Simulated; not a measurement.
# What r²SCAN and CCSD(T) cost for C6H8N

C6H8N (SMILES Cc1cccc[nH+]1) has 15 atoms, and is taken here with a charge of +1 and with spin multiplicity 1. A run at the CCSD(T)/def2-SVP level (138 basis functions) finished in 20 s, on 4 threads of an Arm Neoverse V2.

Neighbour distances: C–N 1.35 Å, C–C 1.38 to 1.49 Å, N–H 1.02 Å, C–H 1.09 to 1.10 Å. Single points, run with an electronic-structure code. Each run used 4 threads of an Arm Neoverse V2.

| Method | Basis | Energy (hartree) | Correlation energy (hartree) | Wall time | Notes |
| --- | --- | --- | --- | --- | --- |
| MP2 | def2-TZVPP (329 functions) | −287.36416 | −1.14495 | 8.1 s | 7 frozen orbitals |
| CCSD(T) | def2-SVP (138 functions) | −286.94262 | −1.03662 | 20 s | 7 frozen orbitals |

No ratio is drawn from the two times, since the runs differ in settings.

Another geometry was used too. Neighbour distances: C–N 1.34 Å, C–C 1.37 to 1.48 Å, N–H 1.02 Å, C–H 1.08 to 1.09 Å. Single point, computed with an electronic-structure code. Settings: def2-SVP (138 functions); no search from other starts. r²SCAN-D4 took 1.7 s on 4 threads of an Arm Neoverse V2. Result: energy −287.60028 hartree.

The CCSD(T)/def2-SVP run was launched with `dft run input.yaml --threads 4 --pin off --max-ram 7830MiB --events-out events.jsonl --progress --plain --runs-dir runs`.

Times are wall-clock times, each measured once on a host shared with other jobs, which makes it rough. The times of the program are those of a development build of December 2026. Unless noted, its times include a search for a lower state from other starts. The results hold for the settings shown, and need not be converged.
